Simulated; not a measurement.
# C5H7N3: results and run times by method

C5H7N3 (SMILES Cn1cc(C=N)cn1) has 15 atoms, and is taken here as neutral and with spin multiplicity 1. A run at the r²SCAN-D4/def2-SVP level (147 basis functions) finished in 1.7 s, on 4 threads of an Arm Neoverse V2.

Neighbour distances include: N–N 1.33 Å, C–N 1.26 to 1.43 Å, C–C 1.39 to 1.44 Å, N–H 1.02 Å. Single points, computed with an electronic-structure code. Each one ran with 4 threads of an Arm Neoverse V2.

| Method | Basis | Energy (hartree) | Wall time | Notes |
| --- | --- | --- | --- | --- |
| r²SCAN-D4 | def2-SVP (147 functions) | −358.49416 | 1.7 s | no search from other starts |
| HF | STO-3G (47 functions) | −352.24529 | 0.18 s |  |

No cost ratio is given, since the runs differ in settings.

The r²SCAN-D4/def2-SVP run was launched with `dft run input.yaml --threads 4 --pin off --max-ram 7830MiB --events-out events.jsonl --progress --plain --runs-dir runs`.

Times are wall-clock times, each measured once on a host shared with other jobs, which makes it rough. The times of the program are those of a development build of December 2026. Unless noted, its times include a search for a lower state from other starts. The results hold for the settings shown, and need not be converged.
